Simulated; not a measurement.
# What HF and r²SCAN cost for CH2AlBr2F

CH2AlBr2F (SMILES [F][Al]([Br])[CH2]Br) has 7 atoms, and is taken here as neutral and with spin multiplicity 1. A run at the r²SCAN-D4/def2-SVP level (120 basis functions) took 2.3 s, on 2 threads of an Arm Neoverse V1.

Neighbour distances include: Al–Br 2.24 Å, C–Br 1.97 Å, Al–F 1.65 Å, Al–C 2.00 Å. Single points, run with an electronic-structure code. Each one ran with 2 threads of an Arm Neoverse V1.
- r²SCAN-D4 (def2-SVP, 120 functions; no search from other starts): 2.3 s; energy −5529.12726 hartree
- HF (STO-3G, 57 functions): 0.36 s; energy −5465.09510 hartree

No cost ratio is given, since the runs differ in settings.

The r²SCAN-D4/def2-SVP run was launched with `dft run input.yaml --threads 2 --pin off --max-ram 4350MiB --events-out events.jsonl --progress --plain --runs-dir runs`.

Times are wall-clock times, each measured once on a shared host, where other jobs can slow it. The times of the program are those of a development build of December 2026. Unless noted, its times include a search for a lower state from other starts. The results hold for the settings shown, and need not be converged.
